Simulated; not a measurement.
# How long does r²SCAN take for AlSiNH3Br?

AlSiNH3Br (SMILES [Br][AlH-]1[NH+]=[SiH]1) has 7 atoms, and is taken here as neutral and with spin multiplicity 1. A run at the r²SCAN-D4/def2-SVP level (97 basis functions) took 8.1 s, on 1 thread of an AMD EPYC (Zen 3).

Neighbour distances include: Al–Br 2.25 Å, Al–Si 2.45 Å, Si–N 1.72 Å, Al–N 1.85 Å. Single points, computed with an electronic-structure code. Each one ran with 1 thread of an AMD EPYC (Zen 3).

| Method | Basis | Energy (hartree) | HOMO–LUMO gap (eV) | Wall time | Notes |
| --- | --- | --- | --- | --- | --- |
| r²SCAN-D4 | def2-SVP (97 functions) | −3162.08718 | 3.52 | 8.1 s | no search from other starts |
| HF | STO-3G (44 functions) | −3124.82347 | – | 1.2 s |  |

No cost ratio is given, since the runs differ in settings.

The r²SCAN-D4/def2-SVP run was launched with `dft run input.yaml --threads 1 --pin off --max-ram 2610MiB --events-out events.jsonl --progress --plain --runs-dir runs`.

Times are wall-clock times, each measured once on a shared host, where other jobs can slow it. The program was a development build of December 2026, and later builds may differ in speed. Unless noted, its times include a search for a lower state from other starts. The results hold for the settings shown, and need not be converged.
